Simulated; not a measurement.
# The cost of calculations on Ta2H4O7

Ta2H4O7 has 13 atoms, and is taken here with a charge of +1 and with spin multiplicity 2. A run at the HSE06-D4/def2-TZVP level (321 basis functions) needed 46 s, on 4 threads of an Arm Neoverse N1, building on an earlier run. Every run below took under five minutes.

Neighbour distances include: Ta–Ta 3.18 Å, Ta–O 1.74 to 2.61 Å, O–O 1.49 Å, Ta–H 1.79 Å. Single points, run with an electronic-structure code. Settings: def2-TZVP (321 functions); unrestricted; no search from other starts; core potential. Each run used 4 threads of an Arm Neoverse N1.

| Method | Energy (hartree) | Wall time | Notes |
| --- | --- | --- | --- |
| PBE-D4 | −642.77549 | 26 s | started from an earlier run |
| HSE06-D4 | −642.58063 | 46 s | started from an earlier run |
| PBE0-D4 | −642.60390 | 3.3 min |  |

No ratio to PBE-D4 is drawn for HSE06-D4 or PBE0-D4, because of different settings or a start from an earlier run.

The HSE06-D4 run was launched with `dft run in.yaml --threads 4 --pin off --events-out ev --progress --plain --max-ram 4787MiB`.

Times are wall-clock times, each measured once on a shared host, where other jobs can slow it. The program was a development build of December 2026, and later builds may differ in speed. The results hold for the settings shown, and need not be converged.
